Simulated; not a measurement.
# The cost of calculations on FeGaO3

The system is a crystal of composition FeGaO3. A run at the r²SCAN level (10 atoms, 6×6×6 k mesh) needed 4.8 min, on 4 threads of an Intel Xeon at 2.5 GHz (Skylake/Cascade Lake). Every run below took under five minutes.

Cell: 10 atoms, space group R3c, edges of 5.421 Å, angles of 55.7°, 10.15 Å³ per atom. Single points with populations, computed with an electronic-structure code. Settings: a 6×6×6 k mesh; spin-polarised. Each run used 4 threads of an Intel Xeon at 2.5 GHz (Skylake/Cascade Lake).
- LDA (plane waves to 420 eV with PAW; also forces, stress, bands on a path, DOS, Bader charges and fields on a grid): 3.4 min; gap 0.55 eV, pressure −14.9 GPa, largest force 0.097 eV/Å
- PBE (plane waves to 420 eV with PAW; started from an earlier run; also analysis of states): 34 s; gap 0.81 eV
- r²SCAN (plane waves to 500 eV with PAW; also forces, stress, bands on a path, DOS, Bader charges and fields on a grid): 4.8 min; gap 1.85 eV, pressure −6.2 GPa

No ratio to PBE is drawn for r²SCAN, since the runs differ in settings.

The r²SCAN run was launched with `dft run input.yaml --threads 4 --pin off --max-ram 8192MiB --backend cpu --events-out ev --progress --plain --runs-dir out`.

Times are wall-clock times, each measured once on a host shared with other jobs, which makes it rough. The program was a development build of December 2026, and later builds may differ in speed. With spin, its times can include a search for a lower state. Gaps are read on the k mesh, which can miss the band edges. Some runs may not have reached the lowest state. The results hold for the settings shown, and need not be converged.
